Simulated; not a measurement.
# P8 at 6 levels of theory: results, times and hardware

The system is a sheet of composition P8. A run at the HSE06 level (8 atoms, 12×9×1 k mesh) took 32 min, on 4 threads of an Intel Xeon Platinum 8488C (Sapphire Rapids).

Cell: 8 atoms, edges of 3.314, 4.376 and 38.540 Å, angles of 90°. Single points with analysis of states, computed with an electronic-structure code. Settings: a 12×9×1 k mesh; no spin polarisation. Each run used 4 threads of an Intel Xeon Platinum 8488C (Sapphire Rapids).
- LDA (plane waves to 420 eV with PAW): 8.5 s; gap 0.11 eV
- PBE (plane waves to 420 eV with PAW): 9.0 s; gap 0.22 eV
- r²SCAN (plane waves to 500 eV with PAW; also fields on a grid): 22 s; gap 0.36 eV
- HSE06 (plane waves to 420 eV with PAW): 32 min; gap 0.78 eV

With matching settings and hardware, HSE06 took about 210 times as long as PBE. No ratio to PBE is drawn for r²SCAN, since the runs differ in settings. The gap is 0.56 eV wider with HSE06 than with PBE.

Another structure of this composition, at the start: 8 atoms, edges of 3.316, 4.379 and 21.373 Å, angles of 90°. Relaxations of the atoms and part of the cell, run with an electronic-structure code. Settings: a 14×10×1 k mesh; no spin polarisation. Each run used 4 threads of an Arm Neoverse V2.
- PBE-D3(BJ) (plane waves to 420 eV with PAW): 43 s; gap 0.10 eV
- r²SCAN+rVV10 (plane waves to 500 eV with PAW): 1.9 min; gap 0.59 eV

No cost ratio is given, since the runs differ in settings.

The HSE06 run was launched with `dft run input.yaml --threads 4 --pin off --max-ram 14336MiB --backend cpu --events-out ev --progress --plain --runs-dir out`.

Times are wall-clock times, each measured once on a shared host, where other jobs can slow it. The times of the program are those of a development build of December 2026. Gaps are read on the k mesh, which can miss the band edges. The results hold for the settings shown, and need not be converged.
